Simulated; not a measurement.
# What PBE and r²SCAN cost for CsCoCl3

The system is a crystal of composition CsCoCl3. A run at the r²SCAN+U level (10 atoms, 5×5×5 k mesh) needed 20 s, on 4 threads of an Intel Xeon Platinum 8259CL (Cascade Lake).

Cell: 10 atoms, space group P6_3/mmc, edges of 7.202, 7.202 and 6.032 Å, angles of 90°, 90° and 120°, 27.09 Å³ per atom. Single points with forces and stress, run with an electronic-structure code.
- PBE (plane waves to 420 eV with PAW; 3×3×4 mesh; spin-polarised; also populations): 15 s on 1 thread of an Intel Xeon 6975P-C (Granite Rapids); no gap, pressure 0.3 GPa, largest force 0.094 eV/Å, net moment 6.00 μB
- r²SCAN+U (plane waves to 500 eV with PAW (an earlier set); 5×5×5 mesh; U = 3 eV on Co; no spin polarisation): 20 s on 4 threads of an Intel Xeon Platinum 8259CL (Cascade Lake); no gap, pressure −2.9 GPa, largest force 0.696 eV/Å

No cost ratio is given, since the runs differ in hardware and settings.

The r²SCAN+U run was launched with `dft run input.yaml --threads 4 --pin off --max-ram 10240MiB --backend cpu --events-out ev --progress --plain --runs-dir out`.

Times are wall-clock times, each measured once on a shared host, where other jobs can slow it. The times of the program are those of a development build of December 2026. Results belong to these settings; their convergence is not shown here.
